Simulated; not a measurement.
# What HF and r²SCAN cost for BSiNH3

BSiNH3 has 6 atoms, and is taken here as neutral and with spin multiplicity 2. A run at the r²SCAN-D4/def2-SVP level (61 basis functions) finished in 3.9 s, on 1 thread of an Arm Neoverse V1. Every run below took under ten seconds.

Neighbour distances: Si–N 1.61 Å, B–Si 1.84 Å, N–H 1.01 Å. No bond of normal length joins BSiNH, H and H, which come within 0.78 Å. Single points, computed with an electronic-structure code. Settings: unrestricted. Each one ran with 1 thread of an Arm Neoverse V1.
- r²SCAN-D4 (def2-SVP, 61 functions; no search from other starts): 3.9 s; energy −370.41799 hartree
- HF (STO-3G, 22 functions): 0.81 s; energy −365.10269 hartree

No ratio is drawn from the two times, since the runs differ in settings. ⟨S²⟩ of the unrestricted determinant reaches 1.87, against 0.75 for a pure spin state.

The r²SCAN-D4/def2-SVP run was launched with `dft run input.yaml --threads 1 --pin off --max-ram 2610MiB --events-out events.jsonl --progress --plain --runs-dir runs`.

Each time is the wall time of a single run on a host shared with other jobs, which makes it rough. The program was a development build of December 2026, and later builds may differ in speed. Unless noted, its times include a search for a lower state from other starts. The results hold for the settings shown, and need not be converged.
